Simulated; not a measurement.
# The cost of calculations on W7Si

The system is a crystal of composition W7Si. A run at the r²SCAN level (8 atoms, 8×8×8 k mesh) needed 13 s, on 1 thread of an Intel Xeon 6975P-C (Granite Rapids). Every run below took under a minute.

Cell: 8 atoms, space group Im-3m, edges of 5.465 Å, angles of 109.5°, 15.71 Å³ per atom. Single points with forces and stress, computed with an electronic-structure code. Settings: no spin polarisation. Each one ran with 1 thread of an Intel Xeon 6975P-C (Granite Rapids).

| Method | Basis | k mesh | Gap (eV) | Pressure (GPa) | Wall time |
| --- | --- | --- | --- | --- | --- |
| PBE | PAW, 420 eV | 6×6×6 | none | 0.1 | 3.2 s |
| r²SCAN | PAW, 500 eV | 8×8×8 | none | −4.7 | 13 s |

No cost ratio is given, since the runs differ in settings.

The r²SCAN run was launched with `dft run input.yaml --threads 1 --pin off --max-ram 2560MiB --backend cpu --events-out ev --progress --plain --runs-dir out`.

Times are wall-clock times, each measured once on a shared host, where other jobs can slow it. The program was a development build of December 2026, and later builds may differ in speed. The results hold for the settings shown, and need not be converged.
